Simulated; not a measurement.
# MgBH2OF: results and run times by method

MgBH2OF has 6 atoms, and is taken here as neutral and with spin multiplicity 1. A run at the CCSD(T)/def2-TZVPP level (153 basis functions) took 37 s, on 2 threads of an Arm Neoverse V2. Every run below took under a minute.

Neighbour distances include: Mg–B 2.29 Å, B–F 1.35 Å, B–O 1.36 Å, Mg–H 1.71 Å. Single points, computed with an electronic-structure code. Settings: def2-TZVPP (153 functions). Each one ran with 2 threads of an Arm Neoverse V2.

| Method | Energy (hartree) | Correlation energy (hartree) | HOMO–LUMO gap (eV) | Wall time | Notes |
| --- | --- | --- | --- | --- | --- |
| PBE-D4 | −401.02097 | – | – | 1.2 s |  |
| r²SCAN-D4 | −401.23555 | – | – | 2.9 s |  |
| B3LYP-D4 | −401.39459 | – | – | 1.8 s |  |
| PBE0-D4 | −401.04285 | – | 5.66 | 1.6 s |  |
| ωB97M-V | −401.29085 | – | – | 6.0 s |  |
| CCSD(T) | −400.75637 | −0.83086 | – | 37 s | 4 frozen orbitals |

At the same numerical settings on the same kind of machine, r²SCAN-D4 took about 2.3 times as long as PBE-D4, ωB97M-V about 4.8 times and CCSD(T) about 30 times.

The CCSD(T) run was launched with `dft run in.yaml --threads 2 --pin off --events-out ev --progress --plain --max-ram 4352MiB`.

Times are wall-clock times, each measured once on a host shared with other jobs, which makes it rough. The times of the program are those of a development build of December 2026. Unless noted, its times include a search for a lower state from other starts. The results hold for the settings shown, and need not be converged.
